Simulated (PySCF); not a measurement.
C7H11B: results and run times by method

C7H11B (SMILES BC1=CC2CCC1C2) has 19 atoms, and is taken here as neutral and with spin multiplicity 1. An NMR calculation at the PBE0/pcSseg-1 level (191 basis functions) took 33 s in PySCF, on 1 thread of an Arm Neoverse V2. Every run below took under five minutes.

Neighbour distances: C–C 1.35 to 1.55 Å, B–C 1.53 Å, C–H 1.08 to 1.09 Å, B–H 1.17 Å. NMR calculations, run with PySCF 2.14.0 (with in-house routines). Settings: density fitting.

Method  Basis                     Mean C shielding (ppm)  Mean H shielding (ppm)  HOMO–LUMO gap (eV)  Wall time  Hardware                   Notes
PW91    IGLO-II (242 functions)   104.4                   28.68                   3.61                64 s       1 thread, Arm Neoverse V1  also field gradients and a triplet excitation
PBE0    pcSseg-1 (191 functions)  108.6                   28.45                   5.57                33 s       1 thread, Arm Neoverse V2  also field gradients and fields on a grid
X3LYP   6-31G* (134 functions)    119.7                   29.13                   5.35                16 s       1 thread, Arm Neoverse V1

No ratio to PW91/IGLO-II is drawn for PBE0/pcSseg-1 or X3LYP/6-31G*, since the runs differ in hardware or settings.

Each time is the wall time of a single run on a shared host, where other jobs can slow it. Results belong to these settings; their convergence is not shown here.
